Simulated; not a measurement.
# Timings for Si24C2H12: PBE, HSE06 and more

The system is a slab of composition Si24C2H12. A run at the HSE06 level (38 atoms, 3×3×1 k mesh) needed 3.0 min, on 8 threads of an Intel Xeon 6975P-C (Granite Rapids). Every run below took under five minutes.

Cell: 38 atoms, edges of 7.681, 7.681 and 22.809 Å, angles of 90°. Single points with forces, run with an electronic-structure code. Settings: a 3×3×1 k mesh; no spin polarisation. Each one ran with 8 threads of an Intel Xeon 6975P-C (Granite Rapids).
- PBE-D3(BJ) (plane waves to 420 eV with PAW): 9.4 s; gap 0.78 eV, largest force 0.262 eV/Å
- RPBE (plane waves to 420 eV with PAW): 10 s; gap 0.80 eV, largest force 0.256 eV/Å
- r²SCAN (plane waves to 500 eV with PAW): 22 s; gap 0.92 eV, largest force 0.320 eV/Å
- HSE06 (plane waves to 420 eV with PAW): 3.0 min; gap 1.28 eV, largest force 0.337 eV/Å

On like hardware and at like settings, HSE06 took about 19 times as long as PBE-D3(BJ). No ratio to PBE-D3(BJ) is drawn for r²SCAN, since the runs differ in settings. From PBE-D3(BJ) to HSE06 the gap goes from 0.78 to 1.28 eV.

The HSE06 run was launched with `dft run input.yaml --threads 8 --pin off --max-ram 12288MiB --backend cpu --events-out ev --progress --plain --runs-dir out`.

Each time is the wall time of a single run on a shared host, where other jobs can slow it. The program was a development build of December 2026, and later builds may differ in speed. Gaps lie between the cell's highest filled and lowest empty level on the k mesh. Results belong to these settings; their convergence is not shown here.
